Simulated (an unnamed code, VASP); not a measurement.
# ZrAg2 at 2 levels of theory: results, times and hardware

The system is a crystal of composition ZrAg2. A relaxation of cell and atoms at the r²SCAN+rVV10 level (6 atoms, 4×6×8 k mesh) took 2.6 min in the unnamed code, on 2 threads of an Arm Neoverse V2.

Starting cell: 6 atoms, space group Immm, edges of 8.229, 4.892 and 2.805 Å, angles of 90°, 18.82 Å³ per atom. Relaxation of cell and atoms, computed with the unnamed code. Further output: fields on a grid. Settings: plane waves to 500 eV with PAW; a 4×6×8 k mesh; no spin polarisation. r²SCAN+rVV10 took 2.6 min on 2 threads of an Arm Neoverse V2. Result: relaxed volume 18.87 Å³/atom, no gap.

The cell is the same as at the start above. Single point with forces and stress, computed with VASP 6.6.1. Settings: plane waves to 500 eV with PAW (Ag, Zr_sv); a 4×4×6 k mesh; no spin polarisation; PBEsol. Result: no gap, pressure −0.1 GPa, largest force 0.007 eV/Å.

The r²SCAN+rVV10 run was launched with `dft run input.yaml --threads 2 --pin off --max-ram 2211MiB --backend cpu --events-out ev --progress --plain --runs-dir out`.

Times are wall-clock times, each measured once on a shared host, where other jobs can slow it. The times of the unnamed code are those of a development build of December 2026. The results hold for the settings shown, and need not be converged.
